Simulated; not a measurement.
# The cost of calculations on C2H6FSi

C2H6FSi (SMILES C[CH][SiH2]F) has 10 atoms, and is taken here as neutral and with spin multiplicity 2. A run at the r²SCAN-D4/def2-SVP level (90 basis functions) needed 3.9 s, on 1 thread of an Intel Xeon Platinum 8259CL (Cascade Lake). Every run below took under ten seconds.

Neighbour distances include: Si–F 1.61 Å, Si–C 1.84 Å, C–C 1.48 Å, Si–H 1.46 Å. Single points, run with an electronic-structure code. Settings: unrestricted. Hardware for each run: 1 thread of an Intel Xeon Platinum 8259CL (Cascade Lake).

| Method | Basis | Energy (hartree) | Wall time | Notes |
| --- | --- | --- | --- | --- |
| r²SCAN-D4 | def2-SVP (90 functions) | −468.80990 | 3.9 s | no search from other starts |
| HF | STO-3G (30 functions) | −461.92298 | 0.34 s |  |

No cost ratio is given, since the runs differ in settings.

The r²SCAN-D4/def2-SVP run was launched with `dft run input.yaml --threads 1 --pin off --max-ram 2610MiB --events-out events.jsonl --progress --plain --runs-dir runs`.

Times are wall-clock times, each measured once on a shared host, where other jobs can slow it. The times of the program are those of a development build of December 2026. Unless noted, its times include a search for a lower state from other starts. The results hold for the settings shown, and need not be converged.
